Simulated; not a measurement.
# What PBE and PBE0 cost for C2H8Si

C2H8Si has 11 atoms, and is taken here as neutral and with spin multiplicity 3, which need not be its ground state. A run at the PBE0-D4/def2-TZVP level (147 basis functions) finished in 6.0 s, on 4 threads of an Intel Xeon at 2.5 GHz. Every run below took under ten seconds.

Neighbour distances: Si–C 1.88 Å, C–C 1.53 Å, Si–H 1.49 Å, C–H 1.09 to 1.10 Å. Single points, run with an electronic-structure code. Settings: def2-TZVP (147 functions); unrestricted; no search from other starts. Each run used 4 threads of an Intel Xeon at 2.5 GHz.

| Method | Energy (hartree) | Wall time | Notes |
| --- | --- | --- | --- |
| PBE-D4 | −370.01741 | 3.5 s | started from an earlier run |
| r²SCAN-D4 | −370.19939 | 6.0 s | started from an earlier run |
| PBE0-D4 | −370.05355 | 6.0 s |  |

No ratio to PBE-D4 is drawn for r²SCAN-D4 or PBE0-D4, because of different settings or a start from an earlier run.

The PBE0-D4 run was launched with `dft run in.yaml --threads 4 --pin off --events-out ev --progress --plain --max-ram 3916MiB`.

Times are wall-clock times, each measured once on a shared host, where other jobs can slow it. The times of the program are those of a development build of December 2026. The results hold for the settings shown, and need not be converged.
